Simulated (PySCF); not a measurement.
# Timings for C3H9AlF: PBE and ωB97X

C3H9AlF (SMILES [CH3][Al-]([CH3])([CH3])[F]) has 14 atoms, and is taken here with a charge of −1 and with spin multiplicity 1. A run at the ωB97X-D3(BJ)/ma-def2-SVP level (139 basis functions) finished in 6.3 s in PySCF, on 1 thread of an Arm Neoverse V1.

Neighbour distances: Al–F 1.76 Å, Al–C 2.02 Å, C–H 1.11 Å. Single points, run with PySCF 2.14.0 (with in-house routines). Settings: density fitting. Hardware for each run: 1 thread of an Arm Neoverse V1.
- PBE-D3(BJ) (6-311+G**, 172 functions): 16 s; energy −461.82661 hartree, HOMO–LUMO gap 3.93 eV
- ωB97X-D3(BJ) (ma-def2-SVP, 139 functions; continuum solvent, dimethylsulfoxide): 6.3 s; energy −462.12281 hartree, HOMO–LUMO gap 9.76 eV

No ratio is drawn from the two times, since the runs differ in settings.

Each time is the wall time of a single run on a shared host, where other jobs can slow it. Results belong to these settings; their convergence is not shown here.
